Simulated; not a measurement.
Timings for C5H6OS: r²SCAN, CCSD(T) and more

C5H6OS (SMILES C=C(C=O)C=CS) has 13 atoms, and is taken here as neutral and with spin multiplicity 1. A run at the CCSD(T)/def2-SVP level (132 basis functions) took 37 s, on 2 threads of an Arm Neoverse V2. Every run below took under a minute.

Neighbour distances include: C–S 1.74 Å, C–O 1.21 Å, C–C 1.35 to 1.49 Å, S–H 1.35 Å. Single points, computed with an electronic-structure code. Each one ran with 2 threads of an Arm Neoverse V2.

Method   Basis                       Energy (hartree)  Correlation energy (hartree)  Wall time  Notes
MP2      def2-TZVPP (312 functions)  −666.48977        −1.19777                      15 s       11 frozen orbitals
CCSD(T)  def2-SVP (132 functions)    −665.91081        −1.06293                      37 s       11 frozen orbitals

No ratio is drawn from the two times, since the runs differ in settings.

Another geometry was used too. Neighbour distances include: C–S 1.73 Å, C–O 1.21 Å, C–C 1.34 to 1.47 Å, S–H 1.34 Å. Single point, computed with an electronic-structure code. Settings: def2-SVP (132 functions); no search from other starts. r²SCAN-D4 took 3.3 s on 2 threads of an Arm Neoverse V2. Result: energy −667.00103 hartree, HOMO–LUMO gap 2.36 eV.

The CCSD(T)/def2-SVP run was launched with:
    dft run input.yaml --threads 2 --pin off --max-ram 5220MiB --events-out events.jsonl --progress --plain --runs-dir runs

Each time is the wall time of a single run on a shared host, where other jobs can slow it. The program was a development build of December 2026, and later builds may differ in speed. Unless noted, its times include a search for a lower state from other starts. Results belong to these settings; their convergence is not shown here.
